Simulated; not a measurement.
# Timings for C7H9S: HF and r²SCAN

C7H9S (SMILES CC1=[S+]C2C=CC1C2) has 17 atoms, and is taken here with a charge of +1 and with spin multiplicity 1. A run at the r²SCAN-D4/def2-SVP level (161 basis functions) finished in 2.8 s, on 4 threads of an Arm Neoverse V1.

Neighbour distances: C–S 1.66 to 1.88 Å, C–C 1.33 to 1.54 Å, C–H 1.07 to 1.09 Å. Single points, run with an electronic-structure code. Each run used 4 threads of an Arm Neoverse V1.

| Method | Basis | Energy (hartree) | Wall time | Notes |
| --- | --- | --- | --- | --- |
| r²SCAN-D4 | def2-SVP (161 functions) | −669.54386 | 2.8 s | no search from other starts |
| HF | STO-3G (53 functions) | −660.06473 | 0.28 s |  |

No cost ratio is given, since the runs differ in settings.

The r²SCAN-D4/def2-SVP run was launched with `dft run input.yaml --threads 4 --pin off --max-ram 7830MiB --events-out events.jsonl --progress --plain --runs-dir runs`.

Each time is the wall time of a single run on a host shared with other jobs, which makes it rough. The program was a development build of December 2026, and later builds may differ in speed. Unless noted, its times include a search for a lower state from other starts. The results hold for the settings shown, and need not be converged.
